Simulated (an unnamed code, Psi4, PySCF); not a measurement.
# C5H6 at 19 levels of theory: results, times and hardware

C5H6 (SMILES C1=CC2CC12) has 11 atoms, and is taken here as neutral and with spin multiplicity 1. A run at the CCSD(T)/def2-TZVPP level (239 basis functions) needed 87 s in the unnamed code, on 4 threads of an Arm Neoverse V2.

Neighbour distances: C–C 1.34 to 1.51 Å, C–H 1.08 to 1.09 Å. Single points, computed with the unnamed code. Each one ran with 4 threads of an Arm Neoverse V2.

| Method | Basis | Energy (hartree) | Correlation energy (hartree) | HOMO–LUMO gap (eV) | Dipole (D) | Wall time | Notes |
| --- | --- | --- | --- | --- | --- | --- | --- |
| LDA | def2-TZVPP (239 functions) | −192.28883 | – | 4.17 | – | 1.4 s |  |
| BLYP-D4 | def2-TZVPP (239 functions) | −194.01744 | – | 4.21 | – | 1.5 s |  |
| B97M-V | def2-TZVPP (239 functions) | −194.10949 | – | 4.68 | – | 7.5 s |  |
| r²SCAN-D4 | def2-TZVPP (239 functions) | −193.97875 | – | 4.56 | 0.50 | 3.5 s | also forces |
| HSE06-D4 | def2-TZVPP (239 functions) | −193.85737 | – | 5.56 | – | 2.1 s |  |
| PBE0-D4 | def2-TZVPP (239 functions) | −193.86965 | – | 6.35 | – | 2.4 s |  |
| r²SCAN0-D4 | def2-TZVPP (239 functions) | −193.96124 | – | 6.55 | – | 3.5 s |  |
| B2PLYP | def2-TZVPP (239 functions) | −193.91605 | – | – | – | 3.7 s | 5 frozen orbitals |
| MP2 | def2-QZVPP (465 functions) | −193.65311 | −0.86317 | – | – | 20 s | 5 frozen orbitals |
| RPA@PBE | def2-TZVPP (239 functions) | −194.05210 | −1.31364 | – | – | 4.2 s | 5 frozen orbitals |
| CCSD(T) | def2-TZVPP (239 functions) | −193.66476 | −0.88329 | – | – | 87 s | 5 frozen orbitals |

On like hardware and at like settings, B2PLYP/def2-TZVPP took about 2.7 times as long as LDA/def2-TZVPP, RPA@PBE/def2-TZVPP about 3.0 times and CCSD(T)/def2-TZVPP about 62 times. No ratio to LDA/def2-TZVPP is drawn for r²SCAN-D4/def2-TZVPP or MP2/def2-QZVPP, since the runs differ in settings.

Neighbour distances: C–C 1.34 to 1.51 Å, C–H 1.08 to 1.09 Å. Single points, run with Psi4 1.11. Settings: 6-31G* (82 functions).

| Method | Energy (hartree) | Correlation energy (hartree) | HOMO–LUMO gap (eV) | Dipole (D) | Hardware | Notes |
| --- | --- | --- | --- | --- | --- | --- |
| PBE | −193.76086 | – | 4.34 | 0.41 | 1 thread, Intel Xeon Platinum 8488C (Sapphire Rapids) | also forces |
| r²SCAN | −193.89717 | – | 4.67 | 0.43 | 1 thread, AMD EPYC 9R45 (Zen 5) | also forces |
| HF | −192.70962 | – | 13.12 | 0.31 | 1 thread, Intel Xeon 6975P-C (Granite Rapids) | also forces |
| B3LYP | −194.02034 | – | 6.10 | 0.36 | 1 thread, Intel Xeon 6975P-C (Granite Rapids) | also forces |
| DSD-PBEP86 | −193.56859 | – | – | – | 1 thread, Intel Xeon Platinum 8488C (Sapphire Rapids) | 5 frozen orbitals; density fitting for correlation |
| MP2 | −193.34584 | −0.63622 | – | – | 1 thread, Intel Xeon 6975P-C (Granite Rapids) | 5 frozen orbitals |
| MP3 | −193.37763 | −0.66801 | – | – | 1 thread, Intel Xeon Platinum 8488C (Sapphire Rapids) | 5 frozen orbitals |
| CCSD | −193.38573 | −0.67611 | – | – | 1 thread, Intel Xeon 6975P-C (Granite Rapids) | 5 frozen orbitals |

MP2 gives 94 % of the correlation energy of CCSD.

Another geometry was used too. Neighbour distances: C–C 1.34 to 1.52 Å, C–H 1.08 to 1.09 Å. Single points, computed with PySCF 2.14.0. Settings: aug-cc-pVTZ (368 functions); density fitting. Hardware for each run: 2 threads of an Intel Xeon at 2.5 GHz (Skylake/Cascade Lake).

| Method | Energy (hartree) | HOMO–LUMO gap (eV) | Dipole (D) |
| --- | --- | --- | --- |
| PBE | −193.83534 | 4.17 | 0.49 |
| r²SCAN | −193.97437 | 4.52 | 0.50 |
| HF | −192.77730 | 9.58 | 0.42 |
| ωB97M-V | −194.00509 | 9.02 | 0.43 |

The CCSD(T)/def2-TZVPP run was launched with `dft run in.yaml --threads 4 --pin off --events-out ev --progress --plain --max-ram 10444MiB`.

Each time is the wall time of a single run on a host shared with other jobs, which makes it rough. The unnamed code was a development build of December 2026, and later builds may differ in speed. Unless noted, its times include a search for a lower state from other starts. The results hold for the settings shown, and need not be converged.
